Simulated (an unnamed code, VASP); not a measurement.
# The cost of calculations on SnGeSe2

The system is a crystal of composition SnGeSe2. A relaxation of cell and atoms at the r²SCAN+rVV10 level (8 atoms, 6×6×6 k mesh) finished in 23 s in the unnamed code, on 4 threads of an AMD EPYC 9R45 (Zen 5).

Starting cell: 8 atoms, space group I4_1/amd, edges of 7.058 Å, angles of 131.7°, 131.7° and 70.7°, 23.98 Å³ per atom. Relaxation of cell and atoms, computed with the unnamed code. Settings: plane waves to 500 eV with PAW; a 6×6×6 k mesh; no spin polarisation. r²SCAN+rVV10 took 23 s on 4 threads of an AMD EPYC 9R45 (Zen 5). Result: relaxed volume 24.39 Å³/atom, gap 0.34 eV.

The cell is the same as at the start above. Single point with forces, stress and fields on a grid, run with VASP 6.6.1. Settings: plane waves to 500 eV with PAW (Ge_d, Se, Sn_d); a 6×6×6 k mesh; no spin polarisation; PBEsol with 1 MPI rank on an Intel Xeon. Result: gap 0.44 eV, pressure 0.0 GPa.

The r²SCAN+rVV10 run was launched with `dft run input.yaml --threads 4 --pin off --max-ram 4608MiB --backend cpu --events-out ev --progress --plain --runs-dir out`.

Each time is the wall time of a single run on a shared host, where other jobs can slow it. The times of the unnamed code are those of a development build of December 2026. Gaps are read on the k mesh, which can miss the band edges. Results belong to these settings; their convergence is not shown here.
